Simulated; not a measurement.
The cost of calculations on C2H7GeNO

C2H7GeNO (SMILES C[N]1[CH2][GeH]1[OH]) has 12 atoms, and is taken here as neutral and with spin multiplicity 1. A run at the CCSD(T)/def2-TZVPP level (270 basis functions) took 4.6 min, on 4 threads of an Intel Xeon Platinum 8175M (Skylake). Every run below took under five minutes.

Neighbour distances include: Ge–O 1.77 Å, Ge–N 1.83 Å, Ge–C 1.91 Å, C–N 1.44 to 1.48 Å. Single points, run with an electronic-structure code. Each one ran with 4 threads of an Intel Xeon Platinum 8175M (Skylake).

Method     Basis                       Energy (hartree)  Correlation energy (hartree)  HOMO–LUMO gap (eV)  Dipole (D)  Wall time  Notes
PBE-D4     def2-TZVPP (270 functions)  −2286.89427       –                             4.04                1.05        4.1 s      also forces
r²SCAN-D4  def2-TZVPP (270 functions)  −2287.33174       –                             4.58                1.10        8.5 s      also forces
B3LYP-D4   def2-TZVPP (270 functions)  −2287.51769       –                             5.67                1.13        9.5 s      also forces
PBE0-D4    def2-TZVPP (270 functions)  −2286.95880       –                             6.20                –           6.5 s
ωB97X-V    def2-TZVPP (270 functions)  −2287.19864       –                             10.57               –           11 s
B2PLYP     def2-TZVPP (270 functions)  −2286.91975       –                             –                   –           11 s       13 frozen orbitals
MP2        def2-QZVPP (527 functions)  −2285.95550       −1.37267                      –                   –           45 s       13 frozen orbitals
CCSD(T)    def2-TZVPP (270 functions)  −2285.65218       −1.12168                      –                   –           4.6 min    13 frozen orbitals

On like hardware and at like settings, r²SCAN-D4/def2-TZVPP took about 2.1 times as long as PBE-D4/def2-TZVPP, and B3LYP-D4/def2-TZVPP about 2.3 times. No ratio to PBE-D4/def2-TZVPP is drawn for the other higher levels, since the runs differ in settings.

The CCSD(T)/def2-TZVPP run was launched with:
    dft run in.yaml --threads 4 --pin off --events-out ev --progress --plain --max-ram 10444MiB

Times are wall-clock times, each measured once on a host shared with other jobs, which makes it rough. The program was a development build of December 2026, and later builds may differ in speed. Unless noted, its times include a search for a lower state from other starts. The results hold for the settings shown, and need not be converged.
